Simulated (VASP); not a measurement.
# The cost of calculations on Mo3Au

The system is a crystal of composition Mo3Au. A run at the r²SCAN level (4 atoms, 8×8×8 k mesh) finished in 2.8 min in VASP, with 1 MPI rank on an AMD EPYC 7R13 (Zen 3). Every run below took under ten minutes.

Starting cell: 4 atoms, space group Pm-3m, edges of 4.000 Å, angles of 90°, 16.00 Å³ per atom. Relaxation of cell and atoms, computed with VASP 6.6.1. Settings: plane waves to 500 eV with PAW (Au, Mo_sv); a 12×12×12 k mesh; no spin polarisation. PBE took 6.0 min with 1 MPI rank on an AMD EPYC (Zen 3). Result: relaxed volume 15.98 Å³/atom, no gap.

Another cell: 4 atoms, space group Pm-3m, edges of 4.097 Å, angles of 90°, 17.20 Å³ per atom. Single point, run with VASP 6.6.1. Settings: plane waves to 550 eV with PAW (Au, Mo_sv); an 8×8×8 k mesh; no spin polarisation. r²SCAN took 2.8 min with 1 MPI rank on an AMD EPYC 7R13 (Zen 3). Result: no gap, pressure −18.1 GPa.

The time of r²SCAN includes a first step with PBE, which took 37 s.

Each step of the r²SCAN run was launched with `mpirun -np 1 vasp_std > vasp.out`.

Times are wall-clock times, each measured once on a host shared with other jobs, which makes it rough. Results belong to these settings; their convergence is not shown here.
